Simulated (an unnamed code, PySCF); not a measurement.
# How long does CCSDT take for CHBrCl?

CHBrCl (SMILES Cl[CH]Br) has 4 atoms, and is taken here as neutral and with spin multiplicity 2. A run at the CCSDT/STO-6G level (33 basis functions) finished in 5.1 s in PySCF, on 1 thread of an Arm Neoverse V2.

Neighbour distances: C–Br 1.85 Å, C–Cl 1.69 Å, C–H 1.08 Å. Single points, run with the unnamed code. Settings: cc-pVDZ (64 functions); unrestricted. Each run used 1 thread of an Arm Neoverse V1.

| Method | Energy (hartree) | Correlation energy (hartree) | Notes |
| --- | --- | --- | --- |
| BLYP | −3072.97707 | – |  |
| PBE | −3072.35147 | – |  |
| r²SCAN | −3072.90997 | – |  |
| HF | −3070.28455 | – |  |
| B3LYP | −3073.01554 | – |  |
| HSE06 | −3072.47645 | – |  |
| ωB97M-V | −3072.78799 | – |  |
| PBE-QIDH | −3071.99649 | – | 15 frozen orbitals |
| MP2 | −3070.66438 | −0.37984 | 15 frozen orbitals |
| RPA@PBE | −3070.87062 | −0.61631 | 15 frozen orbitals |
| CCSD(T) | −3070.70662 | −0.42208 | 15 frozen orbitals |

No ratio to PBE is drawn for the higher levels, because of different settings or searches for a lower state. MP2 gives 90 % of the correlation energy of CCSD(T).

Another geometry was used too. Neighbour distances: C–Br 1.85 Å, C–Cl 2.02 Å, C–H 1.08 Å. The geometry need not be a minimum. Single points, run with PySCF 2.14.0. Settings: STO-6G (33 functions); unrestricted. Each one ran with 1 thread of an Arm Neoverse V2.

| Method | Energy (hartree) | Correlation energy (hartree) | Dipole (D) | Wall time | Notes |
| --- | --- | --- | --- | --- | --- |
| PBE | −3057.50413 | – | 2.26 | 8.4 s |  |
| r²SCAN | −3058.26682 | – | 2.28 | 14 s |  |
| PBE0 | −3057.77229 | – | 2.26 | 9.9 s |  |
| B2PLYP | −3057.59832 | – | – | 10 s | 15 frozen orbitals |
| MP2 | −3055.96441 | −0.06019 | – | 1.5 s | 15 frozen orbitals |
| CISD | −3055.98602 | −0.08180 | – | 2.0 s | 15 frozen orbitals |
| CCSD(T) | −3055.99116 | −0.08694 | – | 1.8 s | 15 frozen orbitals |
| CCSDT | −3055.99184 | −0.08762 | – | 5.1 s | 15 frozen orbitals |

With matching settings and hardware, PBE0 took about 1.2 times as long as PBE, B2PLYP about 1.2 times and CCSDT about 0.61 times. A ratio under one can come from fewer iterations or a quieter host. No ratio to PBE is drawn for MP2, CISD or CCSD(T), because of a very short run. CCSDT lies 0.68 millihartree below CCSD(T).

The CCSDT/STO-6G run was launched with `OMP_NUM_THREADS=1 python run.py`.

Times are wall-clock times, each measured once on a host shared with other jobs, which makes it rough. The results hold for the settings shown, and need not be converged.
